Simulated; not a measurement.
What PBEsol and HSE06 cost for Ca31AlS32

The system is a supercell of composition Ca31AlS32 with a charge of −1 per cell. A run at the HSE06 level (64 atoms, 1×1×1 shifted k mesh) needed 20 s, on one NVIDIA GB200 GPU and 8 threads of an Arm Neoverse V2.

Cell: 64 atoms, edges of 11.266 Å, angles of 90°, 22.34 Å³ per atom. Single point with forces, populations and analysis of states, computed with an electronic-structure code. Settings: plane waves to 420 eV with PAW; a 1×1×1 shifted k mesh; no spin polarisation; symmetry off. HSE06 took 20 s on one NVIDIA GB200 GPU and 8 threads of an Arm Neoverse V2. Result: gap 1.19 eV, largest force 0.153 eV/Å.

Starting cell: 64 atoms, edges of 11.266 Å, angles of 90°, 22.34 Å³ per atom. Its atoms' positions may differ from those above. Relaxation of the atoms, run with an electronic-structure code. Further output: populations. Settings: plane waves to 420 eV with PAW; a 1×1×1 shifted k mesh; no spin polarisation; symmetry off. PBEsol took 3.7 s on one NVIDIA GB200 GPU and 8 threads of an Arm Neoverse V2. Result: gap 0.51 eV.

The HSE06 run was launched with:
    dft run in.yaml --threads 8 --pin off --max-ram 118750MiB --runs-dir r --events-out ev --progress --plain --backend cuda --devices 0, --max-vram 170GiB

Times are wall-clock times, each measured once on a host shared with other jobs, which makes it rough. Other jobs may have used the GPU too. The program was a development build of December 2026, and later builds may differ in speed. Gaps lie between the cell's highest filled and lowest empty level on the k mesh. The results hold for the settings shown, and need not be converged.
